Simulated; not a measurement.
How long does r²SCAN take for LiGdHg2?

The system is a crystal of composition LiGdHg2. A relaxation of cell and atoms at the r²SCAN level (4 atoms, 12×12×12 k mesh) took 4.8 min, on 1 thread of an Arm Neoverse V2.

Starting cell: 4 atoms, space group Fm-3m, edges of 5.034 Å, angles of 60°, 22.55 Å³ per atom. Relaxations of cell and atoms, computed with an electronic-structure code. Further output: populations. Settings: a 12×12×12 k mesh; spin-polarised.

Method  Basis        Relaxed volume (Å³/atom)  Gap (eV)  Net moment (μB)  Wall time  Hardware
PBE     PAW, 420 eV  23.22                     none      7.24             2.7 min    1 thread, Arm Neoverse V1
r²SCAN  PAW, 500 eV  22.50                     none      7.37             4.8 min    1 thread, Arm Neoverse V2

No ratio is drawn from the two times, since the runs differ in hardware and settings.

The r²SCAN run was launched with:
    dft run input.yaml --threads 1 --pin off --max-ram 2560MiB --backend cpu --events-out ev --progress --plain --runs-dir out

Times are wall-clock times, each measured once on a shared host, where other jobs can slow it. The times of the program are those of a development build of December 2026. With spin, its times can include a search for a lower state. Some runs may not have reached the lowest state. Results belong to these settings; their convergence is not shown here.
